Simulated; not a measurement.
# Timings for CH5AlFNO: PBE, CCSD(T) and more

CH5AlFNO has 10 atoms, and is taken here as neutral and with spin multiplicity 1. A run at the CCSD(T)/def2-TZVPP level (236 basis functions) finished in 2.0 min, on 4 threads of an Arm Neoverse V1. Every run below took under five minutes.

Neighbour distances include: Al–F 1.69 Å, Al–O 1.93 Å, C–O 1.24 Å, C–N 1.32 Å. Single points, computed with an electronic-structure code. Hardware for each run: 4 threads of an Arm Neoverse V1.

| Method | Basis | Energy (hartree) | Correlation energy (hartree) | HOMO–LUMO gap (eV) | Dipole (D) | Wall time | Notes |
| --- | --- | --- | --- | --- | --- | --- | --- |
| PBE-D4 | def2-TZVPP (236 functions) | −513.17129 | – | 3.49 | 8.23 | 2.2 s | also forces |
| r²SCAN-D4 | def2-TZVPP (236 functions) | −513.44357 | – | 4.00 | 8.40 | 4.1 s | also forces |
| B3LYP-D4 | def2-TZVPP (236 functions) | −513.64046 | – | 5.39 | 8.36 | 3.8 s | also forces |
| PBE0-D4 | def2-TZVPP (236 functions) | −513.19936 | – | 5.86 | – | 2.5 s |  |
| ωB97X-V | def2-TZVPP (236 functions) | −513.47101 | – | 10.68 | – | 6.5 s |  |
| B2PLYP | def2-TZVPP (236 functions) | −513.30693 | – | – | – | 4.5 s | 9 frozen orbitals |
| MP2 | def2-QZVPP (448 functions) | −512.73104 | −1.01528 | – | – | 17 s | 9 frozen orbitals |
| CCSD(T) | def2-TZVPP (236 functions) | −512.69519 | −1.00002 | – | – | 2.0 min | 9 frozen orbitals |

On like hardware and at like settings, r²SCAN-D4/def2-TZVPP took about 1.9 times as long as PBE-D4/def2-TZVPP, and B3LYP-D4/def2-TZVPP about 1.7 times. No ratio to PBE-D4/def2-TZVPP is drawn for the other higher levels, since the runs differ in settings.

The CCSD(T)/def2-TZVPP run was launched with `dft run in.yaml --threads 4 --pin off --events-out ev --progress --plain --max-ram 10444MiB`.

Times are wall-clock times, each measured once on a host shared with other jobs, which makes it rough. The program was a development build of December 2026, and later builds may differ in speed. Unless noted, its times include a search for a lower state from other starts. The results hold for the settings shown, and need not be converged.
